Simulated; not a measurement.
# MoSi2 at 11 levels of theory: results, times and hardware

MoSi2 has 3 atoms, and is taken here as neutral and with spin multiplicity 5, which need not be its ground state. A run at the CCSD(T)/def2-TZVPP level (140 basis functions) needed 71 s, on 4 threads of an Arm Neoverse V1, building on an earlier run.

Neighbour distances: Mo–Si 2.46 Å, Si–Si 2.22 Å. Single points, computed with an electronic-structure code. Settings: unrestricted; no search from other starts. Each run used 4 threads of an Arm Neoverse V1.

| Method | Basis | Energy (hartree) | Correlation energy (hartree) | Wall time | Notes |
| --- | --- | --- | --- | --- | --- |
| PBE-D4 | def2-TZVP (114 functions) | −646.82845 | – | 4.7 s | core potential; started from an earlier run |
| B97M-V | def2-TZVP (114 functions) | −646.94089 | – | 21 s | core potential; started from an earlier run |
| r²SCAN-D4 | def2-TZVP (114 functions) | −647.06974 | – | 12 s | core potential; started from an earlier run |
| HF | STO-3G (45 functions) | −4507.00430 | – | 0.85 s |  |
| B3LYP-D4 | def2-TZVP (114 functions) | −647.13927 | – | 6.5 s | core potential; started from an earlier run |
| LC-ωPBE | def2-TZVP (114 functions) | −646.85702 | – | 6.5 s | core potential; started from an earlier run |
| ωB97X-V | def2-TZVP (114 functions) | −646.90354 | – | 21 s | core potential; started from an earlier run |
| PBE-QIDH | def2-TZVP (114 functions) | −646.54341 | – | 10 s | 10 frozen orbitals; core potential; started from an earlier run |
| MP2 | def2-TZVP (114 functions) | −645.84771 | −0.50989 | 4.4 s | 10 frozen orbitals; core potential; started from an earlier run |
| RPA@PBE | def2-TZVP (114 functions) | −646.13960 | −0.88244 | 4.0 s | 10 frozen orbitals; core potential; started from an earlier run |
| CCSD(T) | def2-TZVPP (140 functions) | −646.00522 | −0.66679 | 71 s | 10 frozen orbitals; core potential; started from an earlier run |

No ratio to PBE-D4/def2-TZVP is drawn for the higher levels, because of different settings or a start from an earlier run. ⟨S²⟩ of the unrestricted determinant reaches 6.99, against 6.00 for a pure spin state. The T1 diagnostic reaches 0.070, so coupled cluster is less dependable here than usual.

The CCSD(T)/def2-TZVPP run was launched with `dft run in.yaml --threads 4 --pin off --events-out ev --progress --plain --max-ram 3916MiB`.

Times are wall-clock times, each measured once on a shared host, where other jobs can slow it. The program was a development build of December 2026, and later builds may differ in speed. The results hold for the settings shown, and need not be converged.
